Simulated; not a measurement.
C3H4N at 6 levels of theory: results, times and hardware

C3H4N has 8 atoms, and is taken here with a charge of −1 and with spin multiplicity 1. A run at the CCSD(T)/def2-TZVPPD level (216 basis functions) needed 1.8 min, on 2 threads of an Arm Neoverse V1.

Neighbour distances: C–N 1.29 Å, C–C 1.36 to 1.43 Å, N–H 1.02 Å, C–H 1.09 Å. Single points, run with an electronic-structure code. Settings: def2-TZVPPD (216 functions). Each run used 2 threads of an Arm Neoverse V1.

Method     Energy (hartree)  Correlation energy (hartree)  HOMO–LUMO gap (eV)  Wall time  Notes
PBE-D4     −171.25337        –                             –                   2.8 s
r²SCAN-D4  −171.36031        –                             –                   5.5 s
B3LYP-D4   −171.48172        –                             –                   3.7 s
PBE0-D4    −171.25563        –                             3.28                3.4 s
ωB97M-V    −171.38946        –                             –                   11 s
CCSD(T)    −171.09581        −0.76018                      –                   1.8 min    4 frozen orbitals

At the same numerical settings on the same kind of machine, r²SCAN-D4 took about 2.0 times as long as PBE-D4, ωB97M-V about 3.9 times and CCSD(T) about 37 times. The highest filled level lies above zero in at least one run, where the extra charge is then held only by the finite basis.

The CCSD(T) run was launched with:
    dft run in.yaml --threads 2 --pin off --events-out ev --progress --plain --max-ram 4352MiB

Times are wall-clock times, each measured once on a shared host, where other jobs can slow it. The times of the program are those of a development build of December 2026. Unless noted, its times include a search for a lower state from other starts. Results belong to these settings; their convergence is not shown here.
